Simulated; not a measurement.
Timings for SOF: r²SCAN, CCSD(T) and more

SOF (SMILES [O-]SF) has 3 atoms, and is taken here with a charge of −1 and with spin multiplicity 1. A run at the CCSD(T)/def2-TZVPPD level (131 basis functions) took 6.9 s, on 2 threads of an Intel Xeon at 2.7 GHz.

Neighbour distances: S–F 1.77 Å, S–O 1.53 Å. Single points, computed with an electronic-structure code. Each run used 2 threads of an Intel Xeon at 2.7 GHz.

Method   Basis                        Energy (hartree)  Correlation energy (hartree)  HOMO–LUMO gap (eV)  Wall time  Notes
PBE0     def2-TZVPD (126 functions)   −573.05143        –                             3.45                1.3 s      also forces
CCSD(T)  def2-TZVPPD (131 functions)  −572.61785        −0.72564                      –                   6.9 s      7 frozen orbitals

No cost ratio is given, since the runs differ in settings. The highest filled level lies above zero in at least one run, where the extra charge is then held only by the finite basis.

Another geometry was used too. Neighbour distances: S–F 1.82 Å, S–O 1.51 Å. Single point, run with an electronic-structure code. Settings: def2-SVPD (73 functions); no search from other starts. r²SCAN-D4 took 0.89 s on 2 threads of an Intel Xeon at 2.7 GHz. Result: energy −572.91249 hartree.

The CCSD(T)/def2-TZVPPD run was launched with:
    dft run input.yaml --threads 2 --pin off --max-ram 4350MiB --events-out events.jsonl --progress --plain --runs-dir runs

Times are wall-clock times, each measured once on a shared host, where other jobs can slow it. The times of the program are those of a development build of December 2026. Unless noted, its times include a search for a lower state from other starts. Results belong to these settings; their convergence is not shown here.
